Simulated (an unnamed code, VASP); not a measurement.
Rb2PdSe2: PBEsol and r²SCAN

The system is a crystal of composition Rb2PdSe2. A relaxation of cell and atoms at the r²SCAN+rVV10 level (10 atoms, 6×6×6 k mesh) finished in 6.1 min in the unnamed code, on 4 threads of an Arm Neoverse N1.

Starting cell: 10 atoms, space group Ibam, edges of 8.476 Å, angles of 131.7°, 67.7° and 135.6°, 31.28 Å³ per atom. Relaxation of cell and atoms, computed with the unnamed code. Settings: plane waves to 500 eV with PAW; a 6×6×6 k mesh; no spin polarisation. r²SCAN+rVV10 took 6.1 min on 4 threads of an Arm Neoverse N1. Result: relaxed volume 31.47 Å³/atom, gap 0.01 eV.

The cell is the same as at the start above. Single point with forces, stress and fields on a grid, run with VASP 6.6.1. Settings: plane waves to 500 eV with PAW (Pd, Rb_sv, Se); a 4×4×4 k mesh; no spin polarisation; PBEsol. Result: gap 0.13 eV, pressure 0.1 GPa, largest force 0.015 eV/Å.

The r²SCAN+rVV10 run was launched with:
    dft run input.yaml --threads 4 --pin off --max-ram 4608MiB --backend cpu --events-out ev --progress --plain --runs-dir out

Times are wall-clock times, each measured once on a shared host, where other jobs can slow it. The times of the unnamed code are those of a development build of December 2026. Gaps are read on the k mesh, which can miss the band edges. The results hold for the settings shown, and need not be converged.
